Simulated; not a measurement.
# The cost of calculations on CuSi48C48

The system is a slab of composition CuSi48C48. A run at the HSE06 level (97 atoms, 1×1×1 k mesh) needed 2.8 min, on one NVIDIA H100 GPU and 4 threads of an AMD EPYC 7R13 (Zen 3).

Cell: 97 atoms, edges of 9.242, 8.714 and 23.783 Å, angles of 90°. Single point with forces, populations and analysis of states, computed with an electronic-structure code. Settings: plane waves to 420 eV with PAW; a 1×1×1 k mesh; spin-polarised. HSE06 took 2.8 min on one NVIDIA H100 GPU and 4 threads of an AMD EPYC 7R13 (Zen 3). Result: largest force 0.703 eV/Å.

At one k point in this cell, the results of HSE06 may be off. The forces show that the atoms are well away from equilibrium.

Starting cell: 97 atoms, edges of 9.242, 8.714 and 23.783 Å, angles of 90°. Its atoms' positions may differ from those above. Relaxation of the atoms, run with an electronic-structure code. Further output: populations. Settings: plane waves to 420 eV with PAW; a 2×2×1 k mesh; spin-polarised. PBEsol took 1.8 min on one NVIDIA H100 GPU and 4 threads of an AMD EPYC 7R13 (Zen 3). Result: no gap.

The HSE06 run was launched with `dft run in.yaml --threads 4 --pin off --max-ram 42750MiB --runs-dir r --events-out ev --progress --plain --backend cuda --devices 0, --max-vram 37GiB`.

Each time is the wall time of a single run on a host shared with other jobs, which makes it rough. Other jobs may have used the GPU too. The program was a development build of December 2026, and later builds may differ in speed. With spin, its times can include a search for a lower state. The 1×1×1 mesh is coarse, and a denser one would cost more. Some runs may not have reached the lowest state. Results belong to these settings; their convergence is not shown here.
